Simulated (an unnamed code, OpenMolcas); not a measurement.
# Timings for C7H14: SCAN and B3LYP

C7H14 (SMILES C=C(CC)C(C)C) has 21 atoms, and is taken here as neutral and with spin multiplicity 3, which need not be its ground state. A run at the B3LYP-D4/def2-TZVP level (301 basis functions) needed 15 s in the unnamed code, on 4 threads of an Arm Neoverse V1.

Neighbour distances: C–C 1.33 to 1.53 Å, C–H 1.08 to 1.10 Å. Single point with forces, run with the unnamed code. Settings: def2-TZVP (301 functions); unrestricted. B3LYP-D4 took 15 s on 4 threads of an Arm Neoverse V1. Result: energy −275.13394 hartree, dipole 0.36 D.

Another geometry was used too. Neighbour distances: C–C 1.32 to 1.53 Å, C–H 1.08 to 1.10 Å. Single point with forces, computed with OpenMolcas 26.06. Settings: ANO-L-VDZP (168 functions); unrestricted; RICD fitting; SCAN. Result: energy −274.94687 hartree, dipole 0.45 D.

The B3LYP-D4/def2-TZVP run was launched with `dft run input.yaml --threads 4 --pin off --max-ram 11264MiB --backend cpu --events-out ev --progress --plain --runs-dir out`.

Times are wall-clock times, each measured once on a host shared with other jobs, which makes it rough. The unnamed code was a development build of December 2026, and later builds may differ in speed. Unless noted, its times include a search for a lower state from other starts. The results hold for the settings shown, and need not be converged.
